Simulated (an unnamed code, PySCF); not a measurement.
Timings for GeCl2: PBE, CCSD(T) and more

GeCl2 has 3 atoms, and is taken here with a charge of −1 and with spin multiplicity 2. A run at the CCSD(T)/def2-TZVPP level (132 basis functions) needed 17 s in the unnamed code, on 1 thread of an Intel Xeon 6975P-C (Granite Rapids).

Neighbour distances: Ge–Cl 2.32 Å. Single points, run with the unnamed code. Settings: def2-TZVPP (132 functions); unrestricted. Hardware for each run: 1 thread of an Intel Xeon 6975P-C (Granite Rapids).

Method   Energy (hartree)  Correlation energy (hartree)  Wall time  Notes
PBE      −2996.88117       –                             1.9 s
SVWN5    −2991.46612       –                             1.1 s
r²SCAN   −2997.50041       –                             4.5 s
HF       −2994.52152       –                             2.5 s
B3LYP    −2997.64684       –                             3.6 s
PBE0-D4  −2997.00835       –                             3.9 s
ωB97M-V  −2997.41087       –                             9.3 s
B2PLYP   −2996.93999       –                             4.5 s      19 frozen orbitals
MP2      −2995.12394       −0.60241                      2.7 s      19 frozen orbitals
RPA@PBE  −2995.43755       −0.96561                      3.3 s      19 frozen orbitals
CCSD(T)  −2995.18306       −0.66154                      17 s       19 frozen orbitals

No ratio to PBE is drawn for the higher levels, because of different settings or searches for a lower state. MP2 gives 91 % of the correlation energy of CCSD(T).

Another geometry was used too. Neighbour distances: Ge–Cl 2.33 Å. Single points, run with PySCF 2.14.0. Settings: def2-TZVPPD (156 functions); unrestricted; density fitting. Each one ran with 1 thread of an Intel Xeon at 2.5 GHz (Skylake/Cascade Lake).

Method     Energy (hartree)  Notes
PBE-D4     −2996.89307
r²SCAN-D4  −2997.50683
PBE0-D4    −2997.01446
PBE-QIDH   −2996.46103       24 frozen orbitals

The highest filled level lies above zero in at least one run, where the extra charge is then held only by the finite basis.

The CCSD(T)/def2-TZVPP run was launched with:
    dft run molecule.yaml --threads 1 --pin off --max-ram 3480MiB --events-out events.jsonl --progress --plain --runs-dir runs

Times are wall-clock times, each measured once on a host shared with other jobs, which makes it rough. The times of the unnamed code are those of a development build of December 2026. Unless noted, its times include a search for a lower state from other starts. The results hold for the settings shown, and need not be converged.
